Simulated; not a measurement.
# LiBH2: results and run times by method

LiBH2 (SMILES [Li][BH2]) has 4 atoms, and is taken here as neutral and with spin multiplicity 1. A run at the CCSD(T)/def2-TZVPP level (78 basis functions) finished in 0.60 s, on 2 threads of an Arm Neoverse V2. Every run below took under ten seconds.

Neighbour distances: Li–B 2.18 Å, B–H 1.21 Å. Single points, computed with an electronic-structure code. Settings: def2-TZVPP (78 functions). Each run used 2 threads of an Arm Neoverse V2.
- PBE-D4: 0.40 s; energy −33.41451 hartree
- r²SCAN-D4: 0.85 s; energy −33.46017 hartree
- B3LYP-D4: 0.40 s; energy −33.50965 hartree
- PBE0-D4: 0.40 s; energy −33.42828 hartree, HOMO–LUMO gap 3.75 eV
- ωB97M-V: 1.6 s; energy −33.46085 hartree
- CCSD(T) (1 frozen orbital): 0.60 s; energy −33.40178 hartree, correlation energy −0.17942 hartree

No ratio to PBE-D4 is drawn for the higher levels, because of a very short run.

The CCSD(T) run was launched with `dft run in.yaml --threads 2 --pin off --events-out ev --progress --plain --max-ram 4352MiB`.

Times are wall-clock times, each measured once on a host shared with other jobs, which makes it rough. The times of the program are those of a development build of December 2026. Unless noted, its times include a search for a lower state from other starts. The results hold for the settings shown, and need not be converged.
